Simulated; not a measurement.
What r²SCAN and CCSD(T) cost for C5H7BN2

C5H7BN2 (SMILES Bc1nccnc1C) has 15 atoms, and is taken here as neutral and with spin multiplicity 1. A run at the CCSD(T)/def2-SVP level (147 basis functions) needed 73 s, on 2 threads of an Arm Neoverse V2. Every run below took under five minutes.

Neighbour distances include: C–N 1.32 to 1.36 Å, C–C 1.40 to 1.51 Å, B–C 1.55 Å, C–H 1.10 Å. Single points, computed with an electronic-structure code. Each run used 2 threads of an Arm Neoverse V2.

Method   Basis                       Energy (hartree)  Correlation energy (hartree)  Wall time  Notes
MP2      def2-TZVPP (346 functions)  −328.37200        −1.28568                      22 s       8 frozen orbitals
CCSD(T)  def2-SVP (147 functions)    −327.87612        −1.15203                      73 s       8 frozen orbitals

No ratio is drawn from the two times, since the runs differ in settings.

Another geometry was used too. Neighbour distances include: C–N 1.32 to 1.34 Å, C–C 1.39 to 1.49 Å, B–C 1.56 Å, C–H 1.08 to 1.09 Å. Single point, run with an electronic-structure code. Settings: def2-SVP (147 functions); no search from other starts. r²SCAN-D4 took 3.9 s on 2 threads of an Arm Neoverse V2. Result: energy −328.62444 hartree, HOMO–LUMO gap 2.49 eV.

The CCSD(T)/def2-SVP run was launched with:
    dft run input.yaml --threads 2 --pin off --max-ram 5220MiB --events-out events.jsonl --progress --plain --runs-dir runs

Times are wall-clock times, each measured once on a shared host, where other jobs can slow it. The program was a development build of December 2026, and later builds may differ in speed. Unless noted, its times include a search for a lower state from other starts. The results hold for the settings shown, and need not be converged.
